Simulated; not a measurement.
What HF and r²SCAN cost for C2H4BeGe

C2H4BeGe (SMILES [BeH-]1[CH]=[CH][GeH+]1) has 8 atoms, and is taken here as neutral and with spin multiplicity 1. A run at the r²SCAN-D4/def2-SVP level (89 basis functions) finished in 2.4 s, on 2 threads of an Intel Xeon at 2.5 GHz (Skylake/Cascade Lake).

Neighbour distances include: Ge–C 1.95 Å, Be–Ge 2.47 Å, C–C 1.35 Å, Be–C 1.70 Å. Single points, run with an electronic-structure code. Each one ran with 2 threads of an Intel Xeon at 2.5 GHz (Skylake/Cascade Lake).

Method     Basis                    Energy (hartree)  HOMO–LUMO gap (eV)  Wall time  Notes
r²SCAN-D4  def2-SVP (89 functions)  −2169.86563       2.25                2.4 s      no search from other starts
HF         STO-3G (37 functions)    −2143.21944       –                   0.43 s

No cost ratio is given, since the runs differ in settings.

The r²SCAN-D4/def2-SVP run was launched with:
    dft run input.yaml --threads 2 --pin off --max-ram 4350MiB --events-out events.jsonl --progress --plain --runs-dir runs

Times are wall-clock times, each measured once on a shared host, where other jobs can slow it. The program was a development build of December 2026, and later builds may differ in speed. Unless noted, its times include a search for a lower state from other starts. Results belong to these settings; their convergence is not shown here.
